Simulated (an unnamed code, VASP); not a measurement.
# ThB at 3 levels of theory: results, times and hardware

The system is a crystal of composition ThB. A run at the r²SCAN+U level (2 atoms, 10×10×10 k mesh) needed 3.0 min in VASP, with 1 MPI rank on an Intel Xeon.

Cell: 2 atoms, space group P-6m2, edges of 3.861, 3.861 and 3.211 Å, angles of 90°, 90° and 120°, 20.73 Å³ per atom. Single points with forces and stress, computed with VASP 6.6.1. Settings: a 10×10×10 k mesh; no spin polarisation. Each run used 1 MPI rank on an Intel Xeon.

| Method | Basis | Gap (eV) | Pressure (GPa) | Wall time | Notes |
| --- | --- | --- | --- | --- | --- |
| PBEsol | PAW (B, Th), 500 eV | none | −3.4 | 32 s |  |
| r²SCAN+U | PAW (B, Th), 800 eV | none | 1.5 | 3.0 min | U = 1 eV on Th |

No ratio is drawn from the two times, since the runs differ in settings. The time of r²SCAN+U includes a first step with PBE, which took 50 s.

Starting cell: 2 atoms, space group P-6m2, edges of 3.809, 3.809 and 3.288 Å, angles of 90°, 90° and 120°, 20.65 Å³ per atom. Relaxation at fixed volume, run with the unnamed code. Settings: plane waves to 500 eV with PAW; a 10×10×10 k mesh; no spin polarisation. r²SCAN result: no gap.

Each step of the r²SCAN+U run was launched with `mpirun -np 1 vasp_std > vasp.out`.

Times are wall-clock times, each measured once on a shared host, where other jobs can slow it. The unnamed code was a development build of December 2026. The results hold for the settings shown, and need not be converged.
